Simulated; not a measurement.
What BLYP and MP2 cost for Co3S2

Co3S2 has 5 atoms, and is taken here with a charge of +1 and with spin multiplicity 1. A run at the MP2/def2-TZVP level (209 basis functions) needed 2.4 min, on 4 threads of an Intel Xeon at 2.7 GHz, building on an earlier run. Every run below took under five minutes.

Neighbour distances: Co–Co 2.23 to 2.24 Å, Co–S 2.06 to 2.14 Å. Single points, run with an electronic-structure code. Settings: no search from other starts. Each one ran with 4 threads of an Intel Xeon at 2.7 GHz.

Method     Basis                      Energy (hartree)  Correlation energy (hartree)  HOMO–LUMO gap (eV)  Wall time  Notes
BLYP-D4    def2-TZVP (209 functions)  −4944.88312       –                             0.08                4.9 s      started from an earlier run
revPBE-D4  def2-TZVP (209 functions)  −4944.21124       –                             0.05                3.5 s      started from an earlier run
r²SCAN-D4  def2-TZVP (209 functions)  −4944.46682       –                             0.36                6.5 s      started from an earlier run
HF         STO-3G (72 functions)      −4884.83391       –                             6.34                3.5 s
PBE0-D4    def2-TZVP (209 functions)  −4943.46003       –                             2.61                21 s       started from an earlier run
PBE-QIDH   def2-TZVP (209 functions)  −4942.70876       –                             –                   83 s       25 frozen orbitals; started from an earlier run
MP2        def2-TZVP (209 functions)  −4940.84846       −2.31404                      –                   2.4 min    25 frozen orbitals; started from an earlier run

No ratio to BLYP-D4/def2-TZVP is drawn for the higher levels, because of a start from an earlier run.

The MP2/def2-TZVP run was launched with:
    dft run in.yaml --threads 4 --pin off --events-out ev --progress --plain --max-ram 4787MiB

Times are wall-clock times, each measured once on a host shared with other jobs, which makes it rough. The program was a development build of December 2026, and later builds may differ in speed. Results belong to these settings; their convergence is not shown here.
